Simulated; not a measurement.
# What PBE and CCSD(T) cost for SiHS2

SiHS2 has 4 atoms, and is taken here with a charge of −1 and with spin multiplicity 1. A run at the CCSD(T)/def2-TZVPPD level (167 basis functions) finished in 14 s, on 2 threads of an Arm Neoverse V1. Every run below took under a minute.

Neighbour distances: S–S 2.04 Å, Si–S 2.04 Å, S–H 1.36 Å. Single points, run with an electronic-structure code. Settings: def2-TZVPPD (167 functions). Hardware for each run: 2 threads of an Arm Neoverse V1.

| Method | Energy (hartree) | Correlation energy (hartree) | HOMO–LUMO gap (eV) | Wall time | Notes |
| --- | --- | --- | --- | --- | --- |
| PBE-D4 | −1086.01591 | – | – | 1.9 s |  |
| r²SCAN-D4 | −1086.40770 | – | – | 3.9 s |  |
| B3LYP-D4 | −1086.54930 | – | – | 3.0 s |  |
| PBE0-D4 | −1086.09114 | – | 2.46 | 2.6 s |  |
| ωB97M-V | −1086.41905 | – | – | 9.0 s |  |
| CCSD(T) | −1085.08686 | −0.54545 | – | 14 s | 15 frozen orbitals |

On like hardware and at like settings, r²SCAN-D4 took about 2.0 times as long as PBE-D4, ωB97M-V about 4.6 times and CCSD(T) about 7.2 times.

The CCSD(T) run was launched with `dft run in.yaml --threads 2 --pin off --events-out ev --progress --plain --max-ram 4352MiB`.

Times are wall-clock times, each measured once on a host shared with other jobs, which makes it rough. The program was a development build of December 2026, and later builds may differ in speed. Unless noted, its times include a search for a lower state from other starts. Results belong to these settings; their convergence is not shown here.
